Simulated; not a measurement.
# CH4AlBrSi: results and run times by method

CH4AlBrSi (SMILES [Br][AlH-]1[CH2][SiH+]1) has 8 atoms, and is taken here as neutral and with spin multiplicity 1. A run at the r²SCAN-D4/def2-SVP level (102 basis functions) finished in 2.0 s, on 2 threads of an Arm Neoverse V2. Every run below took under ten seconds.

Neighbour distances include: Al–Br 2.26 Å, Al–Si 2.46 Å, Si–C 1.90 Å, Al–C 2.04 Å. Single points, run with an electronic-structure code. Each one ran with 2 threads of an Arm Neoverse V2.
- r²SCAN-D4 (def2-SVP, 102 functions; no search from other starts): 2.0 s; energy −3145.99341 hartree
- HF (STO-3G, 45 functions): 0.20 s; energy −3109.00640 hartree

No cost ratio is given, since the runs differ in settings.

The r²SCAN-D4/def2-SVP run was launched with `dft run input.yaml --threads 2 --pin off --max-ram 4350MiB --events-out events.jsonl --progress --plain --runs-dir runs`.

Times are wall-clock times, each measured once on a shared host, where other jobs can slow it. The times of the program are those of a development build of December 2026. Unless noted, its times include a search for a lower state from other starts. The results hold for the settings shown, and need not be converged.
